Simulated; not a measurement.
# How long does r²SCAN take for LiCaBr3?

The system is a crystal of composition LiCaBr3. A relaxation of cell and atoms at the r²SCAN+rVV10 level (10 atoms, 4×4×4 k mesh) took 62 s, on 4 threads of an Arm Neoverse V2. Every run below took under five minutes.

Starting cell: 10 atoms, space group R-3, edges of 7.518 Å, angles of 55.9°, 27.19 Å³ per atom. Relaxation of cell and atoms, run with an electronic-structure code. Settings: plane waves to 500 eV with PAW; a 4×4×4 k mesh; no spin polarisation. r²SCAN+rVV10 took 62 s on 4 threads of an Arm Neoverse V2. Result: relaxed volume 27.49 Å³/atom, gap 5.35 eV.

Starting cell: 10 atoms, space group R-3, edges of 8.021 Å, angles of 53°, 30.54 Å³ per atom. Relaxation of cell and atoms, run with an electronic-structure code. Further output: fields on a grid. Settings: plane waves to 420 eV with PAW; a 4×4×4 k mesh; no spin polarisation. PBEsol took 23 s on 4 threads of an Arm Neoverse V2. Result: relaxed volume 27.19 Å³/atom, gap 4.69 eV.

The r²SCAN+rVV10 run was launched with `dft run input.yaml --threads 4 --pin off --max-ram 4608MiB --backend cpu --events-out ev --progress --plain --runs-dir out`.

Each time is the wall time of a single run on a host shared with other jobs, which makes it rough. The times of the program are those of a development build of December 2026. Gaps are read on the k mesh, which can miss the band edges. Results belong to these settings; their convergence is not shown here.
